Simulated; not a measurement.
# The cost of calculations on C2H6BBr

C2H6BBr has 10 atoms, and is taken here as neutral and with spin multiplicity 1. A run at the CCSD(T)/def2-TZVPP level (225 basis functions) took 4.4 min, on 4 threads of an Arm Neoverse V2, building on an earlier run.

Neighbour distances: B–Br 1.93 Å, B–C 1.56 Å, C–H 1.10 to 1.11 Å. Single points, run with an electronic-structure code. Settings: no search from other starts. Each run used 4 threads of an Arm Neoverse V2.

| Method | Basis | Energy (hartree) | Correlation energy (hartree) | HOMO–LUMO gap (eV) | Dipole (D) | Wall time | Notes |
| --- | --- | --- | --- | --- | --- | --- | --- |
| BLYP-D4 | def2-TZVP (177 functions) | −2678.89108 | – | 4.75 | – | 1.6 s | started from an earlier run |
| PBE-D4 | def2-TZVP (177 functions) | −2678.37680 | – | 4.73 | 1.66 | 1.9 s | started from an earlier run; also forces |
| r²SCAN-D4 | def2-TZVP (177 functions) | −2678.83704 | – | 5.38 | – | 3.3 s | started from an earlier run |
| HF | STO-3G (39 functions) | −2647.40573 | – | 14.82 | – | 0.15 s |  |
| B3LYP-D4 | def2-TZVP (177 functions) | −2678.96924 | – | 6.54 | – | 2.0 s | started from an earlier run |
| LC-ωPBE | def2-TZVP (177 functions) | −2678.49449 | – | 12.01 | – | 2.0 s | started from an earlier run |
| PBE0-D4 | def2-TZVP (177 functions) | −2678.49034 | – | 6.98 | – | 2.2 s | started from an earlier run |
| PBE-QIDH | def2-TZVP (177 functions) | −2678.15662 | – | – | – | 3.6 s | 12 frozen orbitals; started from an earlier run |
| MP2 | def2-TZVP (177 functions) | −2677.13784 | −0.71595 | – | – | 1.7 s | 12 frozen orbitals; started from an earlier run |
| RPA@PBE | def2-TZVP (177 functions) | −2677.54550 | −1.16578 | – | – | 3.0 s | 12 frozen orbitals; started from an earlier run |
| CCSD(T) | def2-TZVPP (225 functions) | −2677.22279 | −0.79890 | – | – | 4.4 min | 12 frozen orbitals; started from an earlier run |

No ratio to PBE-D4/def2-TZVP is drawn for the higher levels, since the runs differ in settings.

The CCSD(T)/def2-TZVPP run was launched with `dft run in.yaml --threads 4 --pin off --events-out ev --progress --plain --max-ram 3916MiB`.

Each time is the wall time of a single run on a host shared with other jobs, which makes it rough. The program was a development build of December 2026, and later builds may differ in speed. The results hold for the settings shown, and need not be converged.
